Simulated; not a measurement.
Timings for SrZnTe2: r²SCAN and HSE06

The system is a crystal of composition SrZnTe2. A run at the HSE06 level (4 atoms, 4×4×2 k mesh) took 26 s, on 4 threads of an Arm Neoverse V1. Every run below took under a minute.

Cell: 4 atoms, space group P4/mmm, edges of 4.475, 4.475 and 6.374 Å, angles of 90°, 31.91 Å³ per atom. Single points with forces and stress, computed with an electronic-structure code. Settings: no spin polarisation. Each run used 4 threads of an Arm Neoverse V1.

Method  Basis        k mesh  Gap (eV)  Pressure (GPa)  Wall time
r²SCAN  PAW, 500 eV  4×4×4   none      0.1             5.6 s
HSE06   PAW, 420 eV  4×4×2   none      0.0             26 s

No ratio is drawn from the two times, since the runs differ in settings.

The HSE06 run was launched with:
    dft run input.yaml --threads 4 --pin off --max-ram 3686MiB --backend cpu --events-out ev --progress --plain --runs-dir out

Times are wall-clock times, each measured once on a host shared with other jobs, which makes it rough. The times of the program are those of a development build of December 2026. The 4×4×2 mesh is coarse, and a denser one would cost more. Results belong to these settings; their convergence is not shown here.
